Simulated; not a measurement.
# Timings for In2AlB2As: PBE and r²SCAN

The system is a crystal of composition In2AlB2As. A run at the r²SCAN level (6 atoms, 14×14×14 k mesh) finished in 3.6 min, on 1 thread of an Arm Neoverse V1. Every run below took under ten minutes.

Cell: 6 atoms, space group I-4m2, edges of 10.374 Å, angles of 161.4°, 161.4° and 26.4°, 18.91 Å³ per atom. Single points with forces and stress, computed with an electronic-structure code. Settings: a 14×14×14 k mesh; no spin polarisation. Hardware for each run: 1 thread of an Arm Neoverse V1.

| Method | Basis | Gap (eV) | Pressure (GPa) | Largest force (eV/Å) | Wall time | Notes |
| --- | --- | --- | --- | --- | --- | --- |
| PBE | PAW, 420 eV | none | 0.0 | 0.003 | 7.6 min | also bands on a path, DOS, Bader charges, populations and fields on a grid |
| r²SCAN | PAW, 500 eV | none | −1.4 | 0.048 | 3.6 min |  |

No cost ratio is given, since the runs differ in settings.

The r²SCAN run was launched with `dft run input.yaml --threads 1 --pin off --max-ram 2560MiB --backend cpu --events-out ev --progress --plain --runs-dir out`.

Each time is the wall time of a single run on a host shared with other jobs, which makes it rough. The program was a development build of December 2026, and later builds may differ in speed. The results hold for the settings shown, and need not be converged.
